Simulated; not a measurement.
# What HF and r²SCAN cost for Si2HOF2

Si2HOF2 (SMILES O=[Si+][SiH](F)F) has 6 atoms, and is taken here with a charge of +1 and with spin multiplicity 1. A run at the r²SCAN-D4/def2-SVP level (83 basis functions) needed 0.87 s, on 2 threads of an Intel Xeon 6975P-C (Granite Rapids). Every run below took under ten seconds.

Neighbour distances: Si–Si 2.41 Å, Si–F 1.57 Å, Si–O 1.49 Å, Si–H 1.44 Å. Single points, computed with an electronic-structure code. Each one ran with 2 threads of an Intel Xeon 6975P-C (Granite Rapids).
- r²SCAN-D4 (def2-SVP, 83 functions; no search from other starts): 0.87 s; energy −853.69077 hartree, HOMO–LUMO gap 5.38 eV
- HF (STO-3G, 34 functions): 0.12 s; energy −841.50721 hartree

No cost ratio is given, since the runs differ in settings.

The r²SCAN-D4/def2-SVP run was launched with `dft run input.yaml --threads 2 --pin off --max-ram 4350MiB --events-out events.jsonl --progress --plain --runs-dir runs`.

Each time is the wall time of a single run on a host shared with other jobs, which makes it rough. The times of the program are those of a development build of December 2026. Unless noted, its times include a search for a lower state from other starts. The results hold for the settings shown, and need not be converged.
